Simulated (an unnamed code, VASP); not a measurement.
# Sr2SeS at 7 levels of theory: results, times and hardware

The system is a crystal of composition Sr2SeS. A run at the G₀W₀@PBE level (4 atoms, 4×4×4 k mesh) took 5.4 min in the unnamed code, on 2 threads of an Arm Neoverse V2.

Cell: 4 atoms, space group R-3m, edges of 7.546 Å, angles of 33.5°, 29.19 Å³ per atom. Single points, computed with the unnamed code. Settings: no spin polarisation.

| Method | Basis | k mesh | Gap (eV) | Pressure (GPa) | Largest force (eV/Å) | Wall time | Hardware | Notes |
| --- | --- | --- | --- | --- | --- | --- | --- | --- |
| PBE | PAW, 420 eV | 8×8×8 | 2.30 | 0.4 | 0.023 | 7.4 s | 2 threads, Arm Neoverse V2 | also forces, stress and bands on a path |
| r²SCAN | PAW, 500 eV | 8×8×8 | 2.72 | 0.0 | 0.001 | 14 s | 2 threads, Arm Neoverse V2 | also forces, stress and bands on a path |
| HSE06 | PAW, 420 eV | 4×4×4 | 3.20 | −0.1 | 0.010 | 68 s | 4 threads, Intel Xeon at 2.5 GHz (Skylake/Cascade Lake) | also forces and stress |
| HSE06 | PAW, 420 eV | 6×6×6 | 3.19 | −0.1 | 0.013 | 3.4 min | 4 threads, Arm Neoverse V1 | also forces, stress and bands on a path |
| G₀W₀@PBE | PAW, 420 eV | 4×4×4 | 3.65 | – | – | 5.4 min | 2 threads, Arm Neoverse V2 | 348 empty bands; screening to 120 eV; contour deformation |
| G₀W₀@r²SCAN | PAW, 500 eV | 4×4×4 | 3.92 | – | – | 13 min | 2 threads, Arm Neoverse V1 | 439 empty bands; screening to 140 eV; contour deformation |

No ratio to PBE is drawn for the higher levels, since the runs differ in hardware or settings. The 3.65 eV of G₀W₀@PBE is a quasiparticle gap; its starting point has 2.29 eV.

The cell is the same as above. Single points, computed with VASP 6.6.1. Settings: a 4×4×4 k mesh; no spin polarisation. Hardware for each run: 1 MPI rank on an AMD EPYC (Zen 5).

| Method | Basis | Gap (eV) | Pressure (GPa) | Notes |
| --- | --- | --- | --- | --- |
| LDA | PAW (S, Se, Sr_sv), 500 eV | 2.08 | −3.1 | also forces, stress and fields on a grid |
| r²SCAN | PAW (S, Se, Sr_sv), 550 eV | 2.69 | 0.1 | also forces and stress |
| G₀W₀@r²SCAN | PAW (S_GW, Se_GW, Sr_sv_GW), 500 eV | 3.75 | – | 205 bands; screening to 80 eV; PRECFOCK = Fast |

The 3.75 eV of G₀W₀@r²SCAN is a quasiparticle gap; its starting point has 2.72 eV.

Starting cell: 4 atoms, space group R-3m, edges of 7.568 Å, angles of 33.5°, 29.43 Å³ per atom. Relaxations of cell and atoms, computed with the unnamed code. Settings: a 6×6×6 k mesh; no spin polarisation. Each one ran with 2 threads of an Arm Neoverse V2.

| Method | Basis | Relaxed volume (Å³/atom) | Gap (eV) | Wall time | Notes |
| --- | --- | --- | --- | --- | --- |
| PBEsol | PAW, 420 eV | 28.12 | 2.09 | 12 s |  |
| r²SCAN | PAW, 500 eV | 29.19 | 2.72 | 35 s | also fields on a grid |

No ratio is drawn from the two times, since the runs differ in settings.

The G₀W₀@PBE run was launched with `dft run input.yaml --threads 2 --pin off --max-ram 2211MiB --backend cpu --events-out ev --progress --plain --runs-dir out`.

Times are wall-clock times, each measured once on a host shared with other jobs, which makes it rough. The times of the unnamed code are those of a development build of December 2026. Gaps are read on the k mesh, which can miss the band edges. The results hold for the settings shown, and need not be converged.
